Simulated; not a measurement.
# C3H7BSi: results and run times by method

C3H7BSi (SMILES BC([SiH3])C#C) has 12 atoms, and is taken here as neutral and with spin multiplicity 1. A run at the CCSD(T)/def2-TZVPP level (264 basis functions) took 35 s, on 4 threads of an AMD EPYC 9R45 (Zen 5). Every run below took under a minute.

Neighbour distances include: Si–C 1.93 Å, C–C 1.20 to 1.44 Å, B–C 1.54 Å, Si–H 1.48 to 1.49 Å. Single points, run with an electronic-structure code. Hardware for each run: 4 threads of an AMD EPYC 9R45 (Zen 5).

| Method | Basis | Energy (hartree) | Correlation energy (hartree) | HOMO–LUMO gap (eV) | Dipole (D) | Wall time | Notes |
| --- | --- | --- | --- | --- | --- | --- | --- |
| PBE-D4 | def2-TZVPP (264 functions) | −432.48124 | – | 3.70 | 0.89 | 1.0 s | also forces |
| r²SCAN-D4 | def2-TZVPP (264 functions) | −432.71693 | – | 4.23 | 0.85 | 1.5 s | also forces |
| B3LYP-D4 | def2-TZVPP (264 functions) | −432.88794 | – | 5.36 | 0.82 | 1.8 s | also forces |
| PBE0-D4 | def2-TZVPP (264 functions) | −432.53273 | – | 5.79 | – | 1.1 s |  |
| ωB97X-V | def2-TZVPP (264 functions) | −432.75092 | – | 10.24 | – | 2.5 s |  |
| B2PLYP | def2-TZVPP (264 functions) | −432.58113 | – | – | – | 2.0 s | 9 frozen orbitals |
| MP2 | def2-QZVPP (508 functions) | −432.03534 | −0.74549 | – | – | 7.5 s | 9 frozen orbitals |
| CCSD(T) | def2-TZVPP (264 functions) | −432.05758 | −0.78301 | – | – | 35 s | 9 frozen orbitals |

On like hardware and at like settings, r²SCAN-D4/def2-TZVPP took about 1.5 times as long as PBE-D4/def2-TZVPP, and B3LYP-D4/def2-TZVPP about 1.8 times. No ratio to PBE-D4/def2-TZVPP is drawn for the other higher levels, since the runs differ in settings.

The CCSD(T)/def2-TZVPP run was launched with `dft run in.yaml --threads 4 --pin off --events-out ev --progress --plain --max-ram 10444MiB`.

Each time is the wall time of a single run on a shared host, where other jobs can slow it. The times of the program are those of a development build of December 2026. Unless noted, its times include a search for a lower state from other starts. The results hold for the settings shown, and need not be converged.
